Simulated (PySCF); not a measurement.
# Timings for C5H7NO2: ωB97X-D and B97-2

C5H7NO2 (SMILES CC1COC(C#N)O1) has 15 atoms, and is taken here as neutral and with spin multiplicity 1. An NMR calculation at the B97-2/pcSseg-1 level (171 basis functions) took 48 s in PySCF, on 1 thread of an Intel Xeon at 2.5 GHz. Every run below took under five minutes.

Neighbour distances: C–O 1.38 to 1.43 Å, C–N 1.16 Å, C–C 1.50 to 1.54 Å, C–H 1.10 to 1.11 Å. NMR calculations, computed with PySCF 2.14.0 (with in-house routines). Settings: pcSseg-1 (171 functions); density fitting. Each one ran with 1 thread of an Intel Xeon at 2.5 GHz.
- B97-2: 48 s; mean C shielding 108.6 ppm, mean H shielding 28.36 ppm, HOMO–LUMO gap 8.35 eV
- ωB97X-D (continuum solvent, chloroform; also field gradients and fields on a grid): 80 s; mean C shielding 107.7 ppm, mean H shielding 28.24 ppm, HOMO–LUMO gap 12.23 eV

No ratio is drawn from the two times, since the runs differ in settings.

Each time is the wall time of a single run on a host shared with other jobs, which makes it rough. Results belong to these settings; their convergence is not shown here.
